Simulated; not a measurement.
# How long does B3LYP take for C3H11HfN?

C3H11HfN has 16 atoms, and is taken here with a charge of −1 and with spin multiplicity 2. A run at the B3LYP-D4/def2-TZVP level (230 basis functions) took 2.7 s, on 4 threads of an AMD EPYC 9R45 (Zen 5). Every run below took under a minute.

Neighbour distances: Hf–N 2.03 Å, Hf–C 2.22 Å, N–H 1.02 Å, C–H 1.11 Å. Single point, run with an electronic-structure code. Settings: def2-SVPD (203 functions); unrestricted; no search from other starts; core potential. PBE0 took 12 s on 2 threads of an Intel Xeon 6975P-C (Granite Rapids). Result: energy −223.34679 hartree.

Another geometry was used too. Neighbour distances: Hf–N 2.03 Å, Hf–C 2.22 to 2.23 Å, N–H 1.01 Å, C–H 1.10 Å. Single point, run with an electronic-structure code. Settings: def2-TZVP (230 functions); unrestricted; no search from other starts; core potential. B3LYP-D4 took 2.7 s on 4 threads of an AMD EPYC 9R45 (Zen 5). Result: energy −223.82917 hartree.

The B3LYP-D4/def2-TZVP run was launched with `dft run in.yaml --threads 4 --pin off --events-out ev --progress --plain --max-ram 11315MiB`.

Times are wall-clock times, each measured once on a host shared with other jobs, which makes it rough. The times of the program are those of a development build of December 2026. The results hold for the settings shown, and need not be converged.
